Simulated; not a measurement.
# Pb64Te63O at 2 levels of theory: results, times and hardware

The system is a supercell of composition Pb64Te63O. A run at the HSE06 level (128 atoms, 1×1×1 shifted k mesh) took 7.6 min, on one NVIDIA H100 GPU and 11 threads of an AMD EPYC 7R13 (Zen 3). Every run below took under ten minutes.

Cell: 128 atoms, edges of 18.215 Å, angles of 60°, 33.39 Å³ per atom. Single point with forces, populations and analysis of states, computed with an electronic-structure code. Settings: plane waves to 420 eV with PAW; a 1×1×1 shifted k mesh; no spin polarisation; symmetry off. HSE06 took 7.6 min on one NVIDIA H100 GPU and 11 threads of an AMD EPYC 7R13 (Zen 3). Result: gap 1.37 eV, largest force 0.124 eV/Å.

Starting cell: 128 atoms, edges of 18.215 Å, angles of 60°, 33.39 Å³ per atom. Its atoms' positions may differ from those above. Relaxation of the atoms, run with an electronic-structure code. Further output: populations. Settings: plane waves to 420 eV with PAW; a 1×1×1 shifted k mesh; no spin polarisation; symmetry off. PBEsol took 66 s on one NVIDIA H100 GPU and 11 threads of an AMD EPYC 7R13 (Zen 3). Result: gap 0.97 eV.

The HSE06 run was launched with `dft run in.yaml --threads 11 --pin off --max-ram 112100MiB --runs-dir r --events-out ev --progress --plain --backend cuda --devices 0, --max-vram 75GiB`.

Times are wall-clock times, each measured once on a host shared with other jobs, which makes it rough. Other jobs may have used the GPU too. The program was a development build of December 2026, and later builds may differ in speed. Gaps lie between the cell's highest filled and lowest empty level on the k mesh. The results hold for the settings shown, and need not be converged.
